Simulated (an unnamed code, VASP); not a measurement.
NaH at 7 levels of theory: results, times and hardware

The system is a crystal of composition NaH. A run at the G₀W₀@PBE level (4 atoms, 6×6×4 k mesh) finished in 9.2 min in VASP, with 1 MPI rank on an Intel Xeon 6975P-C (Granite Rapids).

Cell: 4 atoms, space group P6_3/mmc, edges of 3.953, 3.953 and 4.828 Å, angles of 90°, 90° and 120°, 16.34 Å³ per atom. Single points, computed with VASP 6.6.1. Settings: a 6×6×4 k mesh; no spin polarisation.

Method    Basis                         Gap (eV)  Pressure (GPa)  Wall time  Hardware                                             Notes
PBE       PAW (H, Na_pv), 520 eV        3.33      0.3             30 s       1 MPI rank, AMD EPYC 7R13 (Zen 3)                    also forces, stress and fields on a grid
r²SCAN    PAW (H, Na_pv), 520 eV        3.68      −0.2            4.3 min    1 MPI rank, AMD EPYC 7R13 (Zen 3)                    also forces and stress
HSE06     PAW (H, Na_pv), 520 eV        4.26      0.1             29 min     1 × NVIDIA H100 + 1 MPI rank, AMD EPYC 7R13 (Zen 3)  also forces and stress
PBE0      PAW (H, Na_pv), 520 eV        4.96      0.1             33 min     1 MPI rank, Intel Xeon 6975P-C (Granite Rapids)      also forces and stress
r²SCANh   PAW (H, Na_pv), 520 eV        4.27      −0.2            51 min     1 MPI rank, AMD EPYC 7R13 (Zen 3)                    also forces, stress and fields on a grid
G₀W₀@PBE  PAW (H_GW, Na_sv_GW), 500 eV  5.31      –               9.2 min    1 MPI rank, Intel Xeon 6975P-C (Granite Rapids)      116 bands; screening to 80 eV; PRECFOCK = Fast

No ratio to PBE is drawn for the higher levels, because of different hardware or settings or possibly different loads on the hosts. From PBE to HSE06 the gap goes from 3.33 to 4.26 eV. The 5.31 eV of G₀W₀@PBE is a quasiparticle gap; its starting point has 3.33 eV. The times of r²SCAN, HSE06, PBE0 and r²SCANh include a first step with PBE, which took 41 s, 31 s, 15 s and 14 s. Of the 9.2 min for G₀W₀@PBE, the GW step itself took 7.2 min.

Starting cell: 4 atoms, space group P6_3/mmc, edges of 3.972, 3.972 and 4.874 Å, angles of 90°, 90° and 120°, 16.65 Å³ per atom. Relaxations of cell and atoms, computed with the unnamed code. Settings: a 6×6×6 k mesh; no spin polarisation. Hardware for each run: 2 threads of an Intel Xeon 6975P-C (Granite Rapids).

Method  Basis        Relaxed volume (Å³/atom)  Gap (eV)  Notes
LDA     PAW, 420 eV  15.26                     2.99      also fields on a grid
r²SCAN  PAW, 500 eV  16.34                     3.67

Starting cell: 4 atoms, space group P6_3/mmc, edges of 3.953, 3.953 and 4.828 Å, angles of 90°, 90° and 120°, 16.34 Å³ per atom. Relaxation of cell and atoms, computed with the unnamed code. Further output: fields on a grid. Settings: plane waves to 420 eV with PAW; a 6×6×4 k mesh; no spin polarisation. HSE06 result: relaxed volume 16.42 Å³/atom, gap 4.26 eV.

Each step of the G₀W₀@PBE run was launched with:
    mpirun -np 1 vasp_std > vasp.out

Each time is the wall time of a single run on a shared host, where other jobs can slow it. Other jobs may have used the GPU too. The unnamed code was a development build of December 2026. Gaps are read on the k mesh, which can miss the band edges. The results hold for the settings shown, and need not be converged.
